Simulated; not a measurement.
# NaAsH2: results and run times by method

NaAsH2 has 4 atoms, and is taken here with a charge of +1 and with spin multiplicity 4, which need not be its ground state. A run at the CCSD(T)/def2-QZVPP level (207 basis functions) needed 18 min, on 1 thread of an AMD EPYC 7B13 (Zen 3).

Neighbour distances: As–H 1.52 to 1.53 Å. No bond of normal length joins AsH2 and Na, which come within 3.82 Å. Single points, computed with an electronic-structure code.

| Method | Basis | Energy (hartree) | Correlation energy (hartree) | Wall time | Hardware | Notes |
| --- | --- | --- | --- | --- | --- | --- |
| BLYP | def2-QZVPP (207 functions) | −2399.05047 | – | 8.0 s | 1 thread, AMD EPYC 7B13 (Zen 3) | unrestricted |
| PBE | def2-QZVPP (207 functions) | −2398.54753 | – | 7.5 s | 1 thread, AMD EPYC 7B13 (Zen 3) | unrestricted |
| B97M-V | def2-QZVPP (207 functions) | −2398.54233 | – | 25 s | 1 thread, AMD EPYC 7B13 (Zen 3) | unrestricted |
| r²SCAN | def2-QZVPP (207 functions) | −2398.96145 | – | 13 s | 1 thread, AMD EPYC 7B13 (Zen 3) | unrestricted |
| HF | def2-QZVPP (207 functions) | −2396.90443 | – | 12 s | 1 thread, AMD EPYC 7B13 (Zen 3) | unrestricted |
| B3LYP | def2-QZVPP (207 functions) | −2399.05562 | – | 12 s | 1 thread, AMD EPYC 7B13 (Zen 3) | unrestricted |
| PBE0 | def2-QZVPP (207 functions) | −2398.62489 | – | 11 s | 1 thread, AMD EPYC 7B13 (Zen 3) | unrestricted |
| ωB97M-V | def2-QZVPP (207 functions) | −2398.83833 | – | 33 s | 1 thread, AMD EPYC 7B13 (Zen 3) | unrestricted |
| B2PLYP | def2-QZVPP (207 functions) | −2398.46108 | – | 16 s | 1 thread, AMD EPYC 7B13 (Zen 3) | 19 frozen orbitals; unrestricted |
| CCSD(T) | def2-TZVPP (108 functions) | −2396.98138 | −0.13416 | 4.2 s | 1 × NVIDIA H100 + 2 threads, AMD EPYC 7R13 (Zen 3) | 19 frozen orbitals; restricted open-shell |
| CCSD(T) | def2-QZVPP (207 functions) | −2397.04093 | −0.14101 | 18 min | 1 thread, AMD EPYC 7B13 (Zen 3) | 19 frozen orbitals; restricted open-shell |

No ratio to PBE/def2-QZVPP is drawn for the higher levels, because of different hardware or settings or searches for a lower state.

The CCSD(T)/def2-QZVPP run was launched with `dft run in.yaml --threads 1 --pin off --events-out ev --progress --plain --max-ram 2393MiB`.

Each time is the wall time of a single run on a host shared with other jobs, which makes it rough. Other jobs may have used the GPU too. The times of the program are those of a development build of December 2026. Unless noted, its times include a search for a lower state from other starts. The results hold for the settings shown, and need not be converged.
